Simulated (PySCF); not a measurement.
What CAM-B3LYP and PBE0 cost for C8H5F3

C8H5F3 (SMILES C=CCC#CC#CC(F)(F)F) has 16 atoms, and is taken here as neutral and with spin multiplicity 1. An NMR calculation at the PBE0/pcSseg-1 level (212 basis functions) finished in 28 s in PySCF, on 1 thread of an Intel Xeon 6975P-C (Granite Rapids).

Neighbour distances: C–F 1.33 Å, C–C 1.22 to 1.51 Å, C–H 1.09 to 1.11 Å. TDDFT calculation with polarisability, run with PySCF 2.14.0 (with in-house routines). Settings: def2-SVPD (269 functions); density fitting; continuum solvent, acetonitrile. CAM-B3LYP (6 singlets) took 52 s on 1 thread of an Intel Xeon 6975P-C (Granite Rapids). Result: lowest singlet excitation 4.54 eV, HOMO–LUMO gap 8.60 eV.

The geometry is the same as above. NMR calculation, computed with PySCF 2.14.0 (with in-house routines). Settings: pcSseg-1 (212 functions); density fitting; continuum solvent, dimethylsulfoxide. PBE0 took 28 s on 1 thread of an Intel Xeon 6975P-C (Granite Rapids). Result: mean C shielding 94.7 ppm, mean H shielding 26.41 ppm, HOMO–LUMO gap 6.25 eV.

Each time is the wall time of a single run on a shared host, where other jobs can slow it. Results belong to these settings; their convergence is not shown here.
